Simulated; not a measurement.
# Timings for C2H7BrOSi: r²SCAN, CCSD(T) and more

C2H7BrOSi (SMILES C[SiH](Br)CO) has 12 atoms, and is taken here as neutral and with spin multiplicity 1. A run at the CCSD(T)/def2-SVP level (127 basis functions) needed 27 s, on 2 threads of an Arm Neoverse V2.

Neighbour distances include: Si–Br 2.27 Å, Si–C 1.88 to 1.91 Å, C–O 1.42 Å, Si–H 1.50 Å. Single points, computed with an electronic-structure code. Each run used 2 threads of an Arm Neoverse V2.

| Method | Basis | Energy (hartree) | Correlation energy (hartree) | Wall time | Notes |
| --- | --- | --- | --- | --- | --- |
| MP2 | def2-TZVPP (281 functions) | −3017.14296 | −0.99292 | 9.6 s | 17 frozen orbitals |
| CCSD(T) | def2-SVP (127 functions) | −3016.42109 | −0.87321 | 27 s | 17 frozen orbitals |

No cost ratio is given, since the runs differ in settings.

Another geometry was used too. Neighbour distances include: Si–Br 2.24 Å, Si–C 1.89 to 1.90 Å, C–O 1.42 Å, Si–H 1.46 Å. Single point, run with an electronic-structure code. Settings: def2-SVP (127 functions); no search from other starts. r²SCAN-D4 took 2.6 s on 2 threads of an Arm Neoverse V2. Result: energy −3018.70354 hartree, HOMO–LUMO gap 6.58 eV.

The CCSD(T)/def2-SVP run was launched with `dft run input.yaml --threads 2 --pin off --max-ram 5220MiB --events-out events.jsonl --progress --plain --runs-dir runs`.

Times are wall-clock times, each measured once on a host shared with other jobs, which makes it rough. The times of the program are those of a development build of December 2026. Unless noted, its times include a search for a lower state from other starts. The results hold for the settings shown, and need not be converged.
